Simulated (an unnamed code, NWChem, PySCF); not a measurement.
# Timings for AlNH3F3: PBE, CCSD(T) and more

AlNH3F3 has 8 atoms, and is taken here as neutral and with spin multiplicity 1. A run at the CCSD(T)/def2-TZVPP level (208 basis functions) took 1.7 min in the unnamed code, on 4 threads of an Intel Xeon at 2.5 GHz, building on an earlier run.

Neighbour distances: Al–F 1.67 Å, Al–N 2.01 Å, N–H 1.02 Å. Single points, computed with the unnamed code. Settings: no search from other starts. Each one ran with 4 threads of an Intel Xeon at 2.5 GHz.

| Method | Basis | Energy (hartree) | Correlation energy (hartree) | HOMO–LUMO gap (eV) | Wall time | Notes |
| --- | --- | --- | --- | --- | --- | --- |
| PBE-D4 | def2-TZVP (179 functions) | −598.48839 | – | 6.90 | 2.2 s | started from an earlier run |
| revPBE-D4 | def2-TZVP (179 functions) | −598.80575 | – | 6.87 | 2.6 s | started from an earlier run |
| r²SCAN-D4 | def2-TZVP (179 functions) | −598.80391 | – | 8.17 | 3.8 s | started from an earlier run |
| HF | 6-31G (55 functions) | −596.59524 | – | 18.67 | 1.0 s |  |
| B3LYP-D4 | def2-TZVP (179 functions) | −599.01379 | – | 9.12 | 3.4 s | started from an earlier run |
| HSE06-D4 | def2-TZVP (179 functions) | −598.49385 | – | 9.03 | 3.5 s | started from an earlier run |
| PBE0-D4 | def2-TZVP (179 functions) | −598.51520 | – | 9.82 | 3.4 s | started from an earlier run |
| PBE-QIDH | def2-TZVP (179 functions) | −598.38934 | – | – | 6.0 s | 9 frozen orbitals; started from an earlier run |
| MP2 | def2-TZVP (179 functions) | −597.95173 | −1.05277 | – | 5.5 s | 9 frozen orbitals; started from an earlier run |
| RPA@PBE | def2-TZVP (179 functions) | −598.42591 | −1.58556 | – | 7.0 s | 9 frozen orbitals; started from an earlier run |
| CCSD(T) | def2-TZVPP (208 functions) | −598.00459 | −1.10293 | – | 1.7 min | 9 frozen orbitals; started from an earlier run |

No ratio to PBE-D4/def2-TZVP is drawn for the higher levels, because of different settings or a start from an earlier run.

Another geometry was used too. Neighbour distances: Al–F 1.66 Å, Al–N 2.00 Å, N–H 1.02 Å. Single points, computed with PySCF 2.14.0. Settings: def2-TZVPP (208 functions); density fitting. Hardware for each run: 2 threads of an Intel Xeon Platinum 8488C (Sapphire Rapids).

| Method | Energy (hartree) | Correlation energy (hartree) | HOMO–LUMO gap (eV) | Dipole (D) | Notes |
| --- | --- | --- | --- | --- | --- |
| PBE-D4 | −598.49048 | – | 6.96 | 6.20 |  |
| r²SCAN-D4 | −598.80715 | – | 8.24 | 6.28 |  |
| ωB97M-V | −598.87388 | – | 13.82 | 6.27 |  |
| B2PLYP | −598.67482 | – | – | – | 9 frozen orbitals |
| MP2 | −597.96342 | −1.06007 | – | – | 9 frozen orbitals |
| CCSD(T) | −598.00551 | −1.10217 | – | – | 9 frozen orbitals |

MP2 gives 96 % of the correlation energy of CCSD(T).

Another geometry was used too. Neighbour distances: Al–F 1.65 Å, Al–N 2.03 Å, N–H 1.02 Å. Single points, computed with NWChem 7.3.0. Hardware for each run: 1 thread of an AMD EPYC 9R45 (Zen 5).

| Method | Basis | Energy (hartree) | Correlation energy (hartree) | HOMO–LUMO gap (eV) | Dipole (D) | Notes |
| --- | --- | --- | --- | --- | --- | --- |
| M06-2X | 6-311+G** (136 functions) | −598.78115 | – | 11.92 | 5.98 | also forces |
| B2PLYP | 6-31G** (89 functions) | −598.37379 | – | – | – | 9 frozen orbitals |
| MP2 | 6-31G* (80 functions) | −597.43793 | −0.74132 | – | – | 9 frozen orbitals; also forces |

No ratio to M06-2X/6-311+G** is drawn for B2PLYP/6-31G** or MP2/6-31G*, since the runs differ in settings.

The CCSD(T)/def2-TZVPP (unnamed code) run was launched with `dft run in.yaml --threads 4 --pin off --events-out ev --progress --plain --max-ram 3916MiB`.

Times are wall-clock times, each measured once on a host shared with other jobs, which makes it rough. The unnamed code was a development build of December 2026, and later builds may differ in speed. Results belong to these settings; their convergence is not shown here.
